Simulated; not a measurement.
# C3H3LiS at 6 levels of theory: results, times and hardware

C3H3LiS has 8 atoms, and is taken here as neutral and with spin multiplicity 1. A run at the CCSD(T)/def2-TZVPP level (196 basis functions) needed 84 s, on 2 threads of an Intel Xeon Platinum 8259CL (Cascade Lake). Every run below took under five minutes.

Neighbour distances include: C–S 1.64 Å, C–C 1.25 to 1.35 Å, Li–C 1.89 Å, S–H 1.38 Å. No bond of normal length joins C3HLiS and H2, which come within 2.01 Å. Single points, run with an electronic-structure code. Settings: def2-TZVPP (196 functions). Hardware for each run: 2 threads of an Intel Xeon Platinum 8259CL (Cascade Lake).
- PBE-D4: 3.7 s; energy −521.38776 hartree
- r²SCAN-D4: 6.0 s; energy −521.62536 hartree
- B3LYP-D4: 4.2 s; energy −521.76957 hartree
- PBE0-D4: 4.5 s; energy −521.42108 hartree, HOMO–LUMO gap 3.23 eV
- ωB97M-V: 13 s; energy −521.64392 hartree
- CCSD(T) (8 frozen orbitals): 84 s; energy −520.97386 hartree, correlation energy −0.75518 hartree

With matching settings and hardware, r²SCAN-D4 took about 1.7 times as long as PBE-D4, ωB97M-V about 3.4 times and CCSD(T) about 23 times.

The CCSD(T) run was launched with `dft run in.yaml --threads 2 --pin off --events-out ev --progress --plain --max-ram 4352MiB`.

Times are wall-clock times, each measured once on a shared host, where other jobs can slow it. The program was a development build of December 2026, and later builds may differ in speed. Unless noted, its times include a search for a lower state from other starts. The results hold for the settings shown, and need not be converged.
